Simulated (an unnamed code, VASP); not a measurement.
# The cost of calculations on TiSe2O6

The system is a crystal of composition TiSe2O6. A run at the HSE06 level (18 atoms, 4×2×2 k mesh) needed 3.2 min in the unnamed code, on 6 threads of an Intel Xeon Platinum 8488C (Sapphire Rapids).

Cell: 18 atoms, space group P2_1/c, edges of 4.776, 8.328 and 6.861 Å, angles of 90°, 111° and 90°, 14.15 Å³ per atom. Single points with forces, stress, DOS, Bader charges, populations and fields on a grid, computed with the unnamed code. Settings: no spin polarisation. Each one ran with 6 threads of an Intel Xeon Platinum 8488C (Sapphire Rapids).

| Method | Basis | k mesh | Gap (eV) | Pressure (GPa) | Largest force (eV/Å) | Wall time | Notes |
| --- | --- | --- | --- | --- | --- | --- | --- |
| r²SCAN | PAW (an earlier set), 500 eV | 4×4×4 | 2.93 | 0.0 | 0.031 | 66 s | also bands on a path |
| HSE06 | PAW (an earlier set), 420 eV | 4×2×2 | 4.02 | −1.8 | 0.513 | 3.2 min | also bands on a path |
| PBE0 | PAW (an earlier set), 420 eV | 4×2×2 | 4.77 | −1.9 | 0.501 | 1.9 min |  |

No ratio to r²SCAN is drawn for HSE06 or PBE0, since the runs differ in settings.

Starting cell: 18 atoms, space group P2_1/c, edges of 4.741, 8.255 and 6.755 Å, angles of 90°, 110.6° and 90°, 13.75 Å³ per atom. Relaxation of cell and atoms, computed with the unnamed code. Settings: plane waves to 500 eV with PAW (an earlier set); a 2×2×2 k mesh; no spin polarisation. r²SCAN took 45 s on 6 threads of an Intel Xeon Platinum 8488C (Sapphire Rapids). Result: relaxed volume 14.15 Å³/atom, gap 2.93 eV.

Another cell: 18 atoms, space group P2_1/c, edges of 4.881, 8.466 and 7.068 Å, angles of 90°, 112.4° and 90°, 15.00 Å³ per atom. Single point with forces and stress, run with VASP 6.6.1. Settings: plane waves to 520 eV with PAW (O, Se, Ti_sv); a 4×2×4 k mesh; no spin polarisation; PBE. Result: gap 2.51 eV, pressure 0.8 GPa, largest force 0.242 eV/Å.

The HSE06 run was launched with `dft run input.yaml --threads 6 --pin off --max-ram 14336MiB --backend cpu --events-out ev --progress --plain --runs-dir out`.

Times are wall-clock times, each measured once on a host shared with other jobs, which makes it rough. The times of the unnamed code are those of a development build of December 2026. Gaps are read on the k mesh, which can miss the band edges. The 2×2×2 mesh is coarse, and a denser one would cost more. Results belong to these settings; their convergence is not shown here.
